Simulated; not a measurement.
# The cost of calculations on HfTi2S4

The system is a crystal of composition HfTi2S4. A run at the r²SCAN level (7 atoms, 10×10×6 k mesh) finished in 69 s, on 1 thread of an Intel Xeon 6975P-C (Granite Rapids). Every run below took under five minutes.

Cell: 7 atoms, space group C2/m, edges of 6.907, 6.907 and 6.192 Å, angles of 115.6°, 115.6° and 28.8°, 18.20 Å³ per atom. Single points with forces and stress, run with an electronic-structure code. Settings: a 10×10×6 k mesh; no spin polarisation. Each one ran with 1 thread of an Intel Xeon 6975P-C (Granite Rapids).
- PBE (plane waves to 420 eV with PAW; also bands on a path, DOS, Bader charges, populations and fields on a grid): 2.4 min; no gap, pressure 0.0 GPa, largest force 0.003 eV/Å
- r²SCAN (plane waves to 500 eV with PAW): 69 s; no gap, pressure −1.0 GPa, largest force 0.130 eV/Å

No ratio is drawn from the two times, since the runs differ in settings.

The r²SCAN run was launched with `dft run input.yaml --threads 1 --pin off --max-ram 2560MiB --backend cpu --events-out ev --progress --plain --runs-dir out`.

Each time is the wall time of a single run on a host shared with other jobs, which makes it rough. The program was a development build of December 2026, and later builds may differ in speed. Results belong to these settings; their convergence is not shown here.
